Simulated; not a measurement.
# C2H9AsO2Si: results and run times by method

C2H9AsO2Si (SMILES CO[As]([SiH3])OC) has 15 atoms, and is taken here as neutral and with spin multiplicity 1. A run at the CCSD(T)/def2-TZVPP level (340 basis functions) needed 16 s, on one NVIDIA H100 GPU and 2 threads of an AMD EPYC 7R13 (Zen 3).

Neighbour distances include: Si–As 2.39 Å, As–O 1.80 Å, C–O 1.41 Å, Si–H 1.48 to 1.49 Å. Single points, computed with an electronic-structure code. Each run used one NVIDIA H100 GPU and 2 threads of an AMD EPYC 7R13 (Zen 3).

| Method | Basis | Energy (hartree) | Correlation energy (hartree) | HOMO–LUMO gap (eV) | Dipole (D) | Wall time | Notes |
| --- | --- | --- | --- | --- | --- | --- | --- |
| BLYP-D4 | def2-TZVPP (340 functions) | −2757.54419 | – | 4.42 | – | 7.0 s |  |
| revPBE-D4 | def2-TZVPP (340 functions) | −2757.26675 | – | 4.45 | – | 6.5 s |  |
| B97M-V | def2-TZVPP (340 functions) | −2757.01261 | – | 4.90 | – | 6.0 s |  |
| r²SCAN-D4 | def2-TZVPP (340 functions) | −2757.38587 | – | 4.83 | 1.55 | 7.5 s | also forces |
| HSE06-D4 | def2-TZVPP (340 functions) | −2756.87992 | – | 5.62 | – | 13 s |  |
| PBE0-D4 | def2-TZVPP (340 functions) | −2756.89727 | – | 6.39 | – | 7.0 s |  |
| r²SCANh-D4 | def2-TZVPP (340 functions) | −2757.36477 | – | 5.56 | – | 8.5 s |  |
| PBE-QIDH | def2-TZVPP (340 functions) | −2756.44761 | – | – | – | 4.1 s | 18 frozen orbitals |
| MP2 | def2-QZVPP (657 functions) | −2755.57225 | −1.57426 | – | – | 8.5 s | 18 frozen orbitals |
| RPA@PBE | def2-TZVPP (340 functions) | −2755.82697 | −1.99056 | – | – | 4.6 s | 18 frozen orbitals |
| CCSD(T) | def2-TZVPP (340 functions) | −2755.25177 | −1.31985 | – | – | 16 s | 18 frozen orbitals |

No ratio to BLYP-D4/def2-TZVPP is drawn for the higher levels, because of different settings or a GPU on a shared host.

The CCSD(T)/def2-TZVPP run was launched with `dft run in.yaml --threads 2 --pin off --events-out ev --progress --plain --max-ram 32768MiB --backend cuda --devices 0, --max-vram 18GiB`.

Each time is the wall time of a single run on a host shared with other jobs, which makes it rough. Other jobs may have used the GPU too. The times of the program are those of a development build of December 2026. Unless noted, its times include a search for a lower state from other starts. The results hold for the settings shown, and need not be converged.
